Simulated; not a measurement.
# How long does r²SCAN take for BaAu?

The system is a crystal of composition BaAu. A run at the r²SCAN level (2 atoms, 14×14×14 k mesh) finished in 48 s, on 1 thread of an Arm Neoverse V2. Every run below took under a minute.

Cell: 2 atoms, space group Fm-3m, edges of 4.737 Å, angles of 60°, 37.59 Å³ per atom. Single points with forces, stress, bands on a path, DOS, Bader charges, populations and fields on a grid, computed with an electronic-structure code. Settings: a 14×14×14 k mesh; no spin polarisation. Each run used 1 thread of an Arm Neoverse V2.
- LDA (plane waves to 420 eV with PAW): 30 s; no gap, pressure −3.4 GPa
- PBE (plane waves to 420 eV with PAW): 27 s; no gap, pressure 0.0 GPa
- r²SCAN (plane waves to 500 eV with PAW): 48 s; no gap, pressure −0.6 GPa

No ratio to PBE is drawn for r²SCAN, since the runs differ in settings.

The r²SCAN run was launched with `dft run input.yaml --threads 1 --pin off --max-ram 2560MiB --backend cpu --events-out ev --progress --plain --runs-dir out`.

Each time is the wall time of a single run on a shared host, where other jobs can slow it. The times of the program are those of a development build of December 2026. Results belong to these settings; their convergence is not shown here.
